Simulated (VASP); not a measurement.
# CH3O: results and run times by method

The system is a periodic cell of composition CH3O. A run at the r²SCAN level (5 atoms, 1×1×1 k mesh) finished in 31 min in VASP, with 1 MPI rank on an AMD EPYC (Zen 5).

Starting cell: 5 atoms, edges of 15.000, 15.500 and 16.000 Å, angles of 90°. Relaxations of the atoms, computed with VASP 6.6.1. Further output: populations. Settings: plane waves to 520 eV with PAW (C, H, O); a 1×1×1 k mesh; spin-polarised; symmetry off.
- PBE: 83 min with 1 MPI rank on an Intel Xeon (Emerald Rapids); gap 0.74 eV, net moment 1.00 μB
- PBEsol: 1.7 h with 1 MPI rank on an Intel Xeon; gap 0.57 eV, net moment 1.00 μB

No cost ratio is given, since the runs differ in hardware.

Cell: 5 atoms, edges of 15.000, 15.500 and 16.000 Å, angles of 90°. Its atoms' positions may differ from those above. Single point with forces, stress and populations, computed with VASP 6.6.1. Settings: plane waves to 580 eV with PAW (C, H, O); a 1×1×1 k mesh; spin-polarised; symmetry off. r²SCAN took 31 min with 1 MPI rank on an AMD EPYC (Zen 5). Result: gap 1.88 eV, largest force 0.343 eV/Å, net moment 1.00 μB.

The time of r²SCAN includes a first step with PBE, which took 11 min.

Each step of the r²SCAN run was launched with `mpirun -np 1 vasp_gam > vasp.out`.

Each time is the wall time of a single run on a host shared with other jobs, which makes it rough. Gaps lie between the cell's highest filled and lowest empty level on the k mesh. Results belong to these settings; their convergence is not shown here.
